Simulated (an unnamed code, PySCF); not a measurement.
# What r²SCAN and CCSD(T) cost for C2H8N2Si2

C2H8N2Si2 (SMILES C#C[SiH](N)N[SiH3]) has 14 atoms, and is taken here as neutral and with spin multiplicity 1. A run at the CCSD(T)/def2-SVP level (132 basis functions) finished in 20 s in the unnamed code, on 2 threads of an Intel Xeon Platinum 8259CL (Cascade Lake).

Neighbour distances include: Si–N 1.72 to 1.75 Å, Si–C 1.84 Å, C–C 1.22 Å, Si–H 1.49 to 1.50 Å. Single points, run with the unnamed code. Hardware for each run: 2 threads of an Intel Xeon Platinum 8259CL (Cascade Lake).
- MP2 (def2-TZVPP, 320 functions; 14 frozen orbitals): 13 s; energy −768.27329 hartree, correlation energy −0.97152 hartree
- CCSD(T) (def2-SVP, 132 functions; 14 frozen orbitals): 20 s; energy −767.73512 hartree, correlation energy −0.87025 hartree

No cost ratio is given, since the runs differ in settings.

Another geometry was used too. Neighbour distances include: Si–N 1.73 Å, Si–C 1.86 Å, C–C 1.20 Å, Si–H 1.46 to 1.47 Å. NMR calculation with field gradients and fields on a grid, run with PySCF 2.14.0 (with in-house routines). Settings: pcSseg-1 (156 functions); density fitting; PBE0. Result: mean C shielding 90.9 ppm, mean H shielding 28.95 ppm, HOMO–LUMO gap 7.27 eV.

Another geometry was used too. Neighbour distances include: Si–N 1.72 to 1.74 Å, Si–C 1.86 Å, C–C 1.20 Å, Si–H 1.46 to 1.47 Å. Single point, run with the unnamed code. Settings: def2-SVP (132 functions); no search from other starts. r²SCAN-D4 took 2.7 s on 2 threads of an Intel Xeon Platinum 8259CL (Cascade Lake). Result: energy −769.03554 hartree, HOMO–LUMO gap 5.71 eV.

The CCSD(T)/def2-SVP run was launched with `dft run input.yaml --threads 2 --pin off --max-ram 5220MiB --events-out events.jsonl --progress --plain --runs-dir runs`.

Each time is the wall time of a single run on a host shared with other jobs, which makes it rough. The times of the unnamed code are those of a development build of December 2026. Unless noted, its times include a search for a lower state from other starts. The results hold for the settings shown, and need not be converged.
